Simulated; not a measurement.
# Timings for Cu2H3: PBE, PBE0 and more

Cu2H3 has 5 atoms, and is taken here with a charge of +1 and with spin multiplicity 1. A run at the PBE0-D4/def2-TZVP level (108 basis functions) took 2.1 s, on 4 threads of an Arm Neoverse V2. Every run below took under ten seconds.

Neighbour distances: Cu–Cu 2.36 Å, Cu–H 1.51 to 1.65 Å. Single points, run with an electronic-structure code. Settings: def2-TZVP (108 functions). Each one ran with 4 threads of an Arm Neoverse V2.

| Method | Energy (hartree) | HOMO–LUMO gap (eV) | Wall time | Notes |
| --- | --- | --- | --- | --- |
| PBE-D4 | −3281.96237 | 0.60 | 0.70 s | no search from other starts; started from an earlier run |
| r²SCAN-D4 | −3282.41967 | 0.72 | 1.6 s | no search from other starts; started from an earlier run |
| PBE0-D4 | −3281.92370 | 1.89 | 2.1 s |  |

No ratio to PBE-D4 is drawn for r²SCAN-D4 or PBE0-D4, because of different settings or a start from an earlier run.

The PBE0-D4 run was launched with `dft run in.yaml --threads 4 --pin off --events-out ev --progress --plain --max-ram 3916MiB`.

Each time is the wall time of a single run on a shared host, where other jobs can slow it. The times of the program are those of a development build of December 2026. Unless noted, its times include a search for a lower state from other starts. The results hold for the settings shown, and need not be converged.
